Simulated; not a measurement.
# The cost of calculations on Be2CdTe3

The system is a crystal of composition Be2CdTe3. A run at the r²SCAN level (6 atoms, 10×10×10 k mesh) took 2.2 min, on 1 thread of an Arm Neoverse V2.

Starting cell: 6 atoms, space group I-4m2, edges of 9.012 Å, angles of 154.2°, 154.2° and 36.9°, 23.14 Å³ per atom. Relaxation of cell and atoms, run with an electronic-structure code. Settings: plane waves to 420 eV with PAW; a 6×6×6 k mesh; no spin polarisation. PBE took 2.3 min on 1 thread of an Arm Neoverse V2. Result: relaxed volume 26.73 Å³/atom, gap 1.81 eV.

Another cell: 6 atoms, space group I-4m2, edges of 9.676 Å, angles of 155.1°, 155.1° and 35.5°, 26.74 Å³ per atom. Single point with forces and stress, computed with an electronic-structure code. Settings: plane waves to 500 eV with PAW; a 10×10×10 k mesh; no spin polarisation. r²SCAN took 2.2 min on 1 thread of an Arm Neoverse V2. Result: gap 2.24 eV, pressure −0.6 GPa, largest force 0.136 eV/Å.

The r²SCAN run was launched with `dft run input.yaml --threads 1 --pin off --max-ram 2560MiB --backend cpu --events-out ev --progress --plain --runs-dir out`.

Each time is the wall time of a single run on a host shared with other jobs, which makes it rough. The times of the program are those of a development build of December 2026. Gaps are read on the k mesh, which can miss the band edges. Results belong to these settings; their convergence is not shown here.
